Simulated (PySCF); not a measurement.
Timings for ReH3S2O3: revPBE, PBE0 and more

ReH3S2O3 has 9 atoms, and is taken here as neutral and with spin multiplicity 1. A run at the PBE0 level (125 basis functions) needed 8.3 s in PySCF, on 2 threads of an Arm Neoverse V1, building on an earlier run.

Neighbour distances: Re–S 2.18 to 2.23 Å, Re–O 1.90 Å, O–H 0.97 Å. Single points with forces, run with PySCF 2.14.0. Settings: Re def2-SVP with ECP60, S def2-SVP, O def2-SVP, H def2-SVP (125 functions); density fitting; started from an earlier run. Hardware for each run: 2 threads of an Arm Neoverse V1.

Method     Energy (hartree)  HOMO–LUMO gap (eV)  Dipole (D)  Wall time
revPBE     −1101.70832       1.95                2.08        10 s
M06-L      −1101.84794       1.99                2.17        14 s
CAM-B3LYP  −1101.66941       5.35                2.00        12 s
PBE0       −1101.27658       3.46                2.08        8.3 s

No ratio to revPBE is drawn for M06-L, CAM-B3LYP or PBE0, because of a start from an earlier run.

The PBE0 run was launched with:
    OMP_NUM_THREADS=2 python run.py

Each time is the wall time of a single run on a host shared with other jobs, which makes it rough. The results hold for the settings shown, and need not be converged.
